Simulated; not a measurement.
# The cost of calculations on Be2S

Be2S has 3 atoms, and is taken here as neutral and with spin multiplicity 1. A run at the CCSD(T)/def2-TZVPP level (80 basis functions) took 0.75 s, on 4 threads of an Arm Neoverse V1, building on an earlier run. Every run below took under ten seconds.

Neighbour distances: Be–S 1.91 Å, Be–Be 1.92 Å. Single points, computed with an electronic-structure code. Settings: started from an earlier run. Each run used 4 threads of an Arm Neoverse V1.

| Method | Basis | Energy (hartree) | Correlation energy (hartree) | HOMO–LUMO gap (eV) | Wall time | Notes |
| --- | --- | --- | --- | --- | --- | --- |
| BLYP-D4 | def2-TZVP (75 functions) | −427.65787 | – | 1.62 | 0.50 s | no search from other starts |
| PBE-D4 | def2-TZVP (75 functions) | −427.43442 | – | 1.64 | 0.40 s | no search from other starts |
| r²SCAN-D4 | def2-TZVP (75 functions) | −427.61645 | – | 1.88 | 0.96 s | no search from other starts |
| HF | def2-TZVP (75 functions) | −426.78169 | – | 7.32 | 0.15 s | no search from other starts |
| CAM-B3LYP-D4 | def2-TZVP (75 functions) | −427.63875 | – | 5.15 | 0.50 s | no search from other starts |
| HSE06-D4 | def2-TZVP (75 functions) | −427.46319 | – | 2.36 | 0.50 s | no search from other starts |
| PBE0-D4 | def2-TZVP (75 functions) | −427.47315 | – | 3.11 | 0.50 s |  |
| B2PLYP | def2-TZVP (75 functions) | −427.51451 | – | – | 1.2 s | 5 frozen orbitals; no search from other starts; also forces |
| MP2 | def2-TZVP (75 functions) | −427.08152 | −0.29982 | – | 0.25 s | 5 frozen orbitals; no search from other starts |
| RPA@PBE | def2-TZVP (75 functions) | −427.30548 | −0.54595 | – | 0.75 s | 5 frozen orbitals; no search from other starts |
| CCSD(T) | def2-TZVPP (80 functions) | −427.13276 | −0.35105 | – | 0.75 s | 5 frozen orbitals; no search from other starts |

No ratio to PBE-D4/def2-TZVP is drawn for the higher levels, because of different settings or a start from an earlier run.

The CCSD(T)/def2-TZVPP run was launched with `dft run in.yaml --threads 4 --pin off --events-out ev --progress --plain --max-ram 3916MiB`.

Each time is the wall time of a single run on a host shared with other jobs, which makes it rough. The times of the program are those of a development build of December 2026. Unless noted, its times include a search for a lower state from other starts. Results belong to these settings; their convergence is not shown here.
